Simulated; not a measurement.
Si54AsO107 at 2 levels of theory: results, times and hardware

The system is a supercell of composition Si54AsO107. A run at the HSE06 level (162 atoms, 1×1×1 shifted k mesh) needed 4.4 min, on one NVIDIA GB300 GPU and 8 threads of an Arm Neoverse V2. Every run below took under five minutes.

Cell: 162 atoms, edges of 14.852, 14.852 and 10.886 Å, angles of 90°, 90° and 120°, 12.84 Å³ per atom. Single point with forces, populations and analysis of states, computed with an electronic-structure code. Settings: plane waves to 420 eV with PAW; a 1×1×1 shifted k mesh; spin-polarised; symmetry off. HSE06 took 4.4 min on one NVIDIA GB300 GPU and 8 threads of an Arm Neoverse V2. Result: gap 2.55 eV, largest force 0.355 eV/Å, net moment 1.00 μB.

Starting cell: 162 atoms, edges of 14.852, 14.852 and 10.886 Å, angles of 90°, 90° and 120°, 12.84 Å³ per atom. Its atoms' positions may differ from those above. Relaxation of the atoms, run with an electronic-structure code. Further output: populations. Settings: plane waves to 420 eV with PAW; a 1×1×1 shifted k mesh; spin-polarised; symmetry off. PBEsol took 49 s on one NVIDIA GB300 GPU and 8 threads of an Arm Neoverse V2. Result: gap 1.11 eV, net moment 1.00 μB.

The HSE06 run was launched with:
    dft run in.yaml --threads 8 --pin off --max-ram 118750MiB --runs-dir r --events-out ev --progress --plain --backend cuda --devices 0,

Times are wall-clock times, each measured once on a host shared with other jobs, which makes it rough. Other jobs may have used the GPU too. The times of the program are those of a development build of December 2026. With spin, its times can include a search for a lower state. Gaps lie between the cell's highest filled and lowest empty level on the k mesh. The results hold for the settings shown, and need not be converged.
